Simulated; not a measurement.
# The cost of calculations on Al12P11H

The system is a supercell of composition Al12P11H with a charge of +2 per cell. A run at the HSE06 level (24 atoms, 1×1×1 shifted k mesh) needed 4.7 s, on one NVIDIA H100 GPU and 4 threads of an AMD EPYC 7R13 (Zen 3). Every run below took under ten seconds.

Cell: 24 atoms, edges of 7.736, 7.736 and 11.604 Å, angles of 60°, 20.46 Å³ per atom. Single point with forces, populations and analysis of states, run with an electronic-structure code. Settings: plane waves to 420 eV with PAW; a 1×1×1 shifted k mesh; no spin polarisation; symmetry off. HSE06 took 4.7 s on one NVIDIA H100 GPU and 4 threads of an AMD EPYC 7R13 (Zen 3). Result: largest force 0.092 eV/Å.

At one k point in this cell, the results of HSE06 may be off.

Starting cell: 24 atoms, edges of 7.736, 7.736 and 11.604 Å, angles of 60°, 20.46 Å³ per atom. Its atoms' positions may differ from those above. Relaxation of the atoms, computed with an electronic-structure code. Further output: populations. Settings: plane waves to 420 eV with PAW; a 1×1×1 shifted k mesh; no spin polarisation; symmetry off. PBEsol took 5.2 s on one NVIDIA H100 GPU and 4 threads of an AMD EPYC 7R13 (Zen 3). Result: gap 1.64 eV.

The HSE06 run was launched with `dft run in.yaml --threads 4 --pin off --max-ram 42750MiB --runs-dir r --events-out ev --progress --plain --backend cuda --devices 0, --max-vram 37GiB`.

Each time is the wall time of a single run on a host shared with other jobs, which makes it rough. Other jobs may have used the GPU too. The program was a development build of December 2026, and later builds may differ in speed. Gaps lie between the cell's highest filled and lowest empty level on the k mesh. The 1×1×1 mesh is coarse, and a denser one would cost more. Results belong to these settings; their convergence is not shown here.
